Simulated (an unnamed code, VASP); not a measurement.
How long does PBE0 take for LaRh2Si2?

The system is a crystal of composition LaRh2Si2. A run at the PBE0 level (5 atoms, 3×3×3 k mesh) finished in 29 min in VASP, with 1 MPI rank on an AMD EPYC 7R43 (Zen 3).

Cell: 5 atoms, space group I4/mmm, edges of 4.288, 4.288 and 5.801 Å, angles of 68.3°, 68.3° and 90°, 18.19 Å³ per atom. Single points with forces and stress, run with VASP 6.6.1. Settings: no spin polarisation.

Method  Basis                        k mesh  Gap (eV)  Pressure (GPa)  Largest force (eV/Å)  Wall time  Hardware
PBE     PAW (La, Rh_pv, Si), 520 eV  9×9×9   none      −4.3            0.440                 5.7 min    1 MPI rank, AMD EPYC 9R45 (Zen 5)
PBE0    PAW (La, Rh_pv, Si), 400 eV  3×3×3   none      −8.7            1.136                 29 min     1 MPI rank, AMD EPYC 7R43 (Zen 3)

No cost ratio is given, since the runs differ in hardware and settings. The time of PBE0 includes a first step with PBE, which took 16 s. A busy host probably lengthened the run of PBE0.

Another cell: 5 atoms, space group I4/mmm, edges of 4.213, 4.213 and 5.778 Å, angles of 68.6°, 68.6° and 90°, 17.58 Å³ per atom. Single point with forces and stress, run with the unnamed code. Settings: plane waves to 500 eV with PAW; a 5×5×5 k mesh; no spin polarisation. r²SCAN result: no gap, pressure −1.4 GPa, largest force 0.435 eV/Å.

Each step of the PBE0 run was launched with:
    mpirun -np 1 vasp_std > vasp.out

Times are wall-clock times, each measured once on a shared host, where other jobs can slow it. The unnamed code was a development build of December 2026. The 3×3×3 mesh is coarse, and a denser one would cost more. The results hold for the settings shown, and need not be converged.
